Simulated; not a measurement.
# How long does CCSD(T) take for P3S?

P3S has 4 atoms, and is taken here with a charge of +1 and with spin multiplicity 1. A run at the CCSD(T)/def2-TZVPP level (168 basis functions) took 9.5 s, on 4 threads of an Intel Xeon 6975P-C (Granite Rapids), building on an earlier run. Every run below took under ten seconds.

Neighbour distances: P–S 2.11 Å, P–P 2.11 Å. Single points, computed with an electronic-structure code. Settings: no search from other starts; started from an earlier run. Hardware for each run: 4 threads of an Intel Xeon 6975P-C (Granite Rapids).
- PBE-D4 (def2-TZVP, 148 functions): 0.60 s; energy −1421.35963 hartree, HOMO–LUMO gap 0.14 eV
- r²SCAN-D4 (def2-TZVP, 148 functions): 1.1 s; energy −1421.86846 hartree, HOMO–LUMO gap 0.31 eV
- PBE0-D4 (def2-TZVP, 148 functions): 0.90 s; energy −1421.45668 hartree, HOMO–LUMO gap 1.84 eV
- CCSD(T) (def2-TZVPP, 168 functions; 20 frozen orbitals): 9.5 s; energy −1420.12345 hartree, correlation energy −0.64528 hartree

No ratio to PBE-D4/def2-TZVP is drawn for r²SCAN-D4/def2-TZVP, PBE0-D4/def2-TZVP or CCSD(T)/def2-TZVPP, because of different settings or a start from an earlier run.

The CCSD(T)/def2-TZVPP run was launched with `dft run in.yaml --threads 4 --pin off --events-out ev --progress --plain --max-ram 3916MiB`.

Each time is the wall time of a single run on a host shared with other jobs, which makes it rough. The times of the program are those of a development build of December 2026. The results hold for the settings shown, and need not be converged.
